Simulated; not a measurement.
Timings for CH8FNO2Si2: PBE, CCSD(T) and more

CH8FNO2Si2 (SMILES C[SiH](O)N[SiH](O)F) has 15 atoms, and is taken here as neutral and with spin multiplicity 1. A run at the CCSD(T)/def2-TZVPP level (351 basis functions) needed 16 s, on one NVIDIA H100 GPU and 2 threads of an AMD EPYC 7R13 (Zen 3).

Neighbour distances include: Si–F 1.60 Å, Si–O 1.63 to 1.65 Å, Si–N 1.70 to 1.74 Å, Si–C 1.85 Å. Single points, run with an electronic-structure code. Hardware for each run: one NVIDIA H100 GPU and 2 threads of an AMD EPYC 7R13 (Zen 3).

Method     Basis                       Energy (hartree)  Correlation energy (hartree)  HOMO–LUMO gap (eV)  Dipole (D)  Wall time  Notes
PBE-D4     def2-TZVPP (351 functions)  −926.70790        –                             6.32                1.88        8.5 s      also forces
r²SCAN-D4  def2-TZVPP (351 functions)  −927.17030        –                             7.29                1.90        4.9 s      also forces
PBE0-D4    def2-TZVPP (351 functions)  −926.77931        –                             8.60                –           9.0 s
ωB97M-V    def2-TZVPP (351 functions)  −927.23630        –                             12.33               1.87        11 s       also forces
ωB97X-V    def2-TZVPP (351 functions)  −927.18132        –                             12.91               –           11 s
B2PLYP     def2-TZVPP (351 functions)  −926.92038        –                             –                   –           8.5 s      15 frozen orbitals
MP2        def2-QZVPP (665 functions)  −925.95898        −1.46495                      –                   –           14 s       15 frozen orbitals
CCSD(T)    def2-TZVPP (351 functions)  −925.90311        −1.44519                      –                   –           16 s       15 frozen orbitals

No ratio to PBE-D4/def2-TZVPP is drawn for the higher levels, because of different settings or a GPU on a shared host.

The CCSD(T)/def2-TZVPP run was launched with:
    dft run in.yaml --threads 2 --pin off --events-out ev --progress --plain --max-ram 32768MiB --backend cuda --devices 0, --max-vram 18GiB

Times are wall-clock times, each measured once on a host shared with other jobs, which makes it rough. Other jobs may have used the GPU too. The program was a development build of December 2026, and later builds may differ in speed. Unless noted, its times include a search for a lower state from other starts. The results hold for the settings shown, and need not be converged.
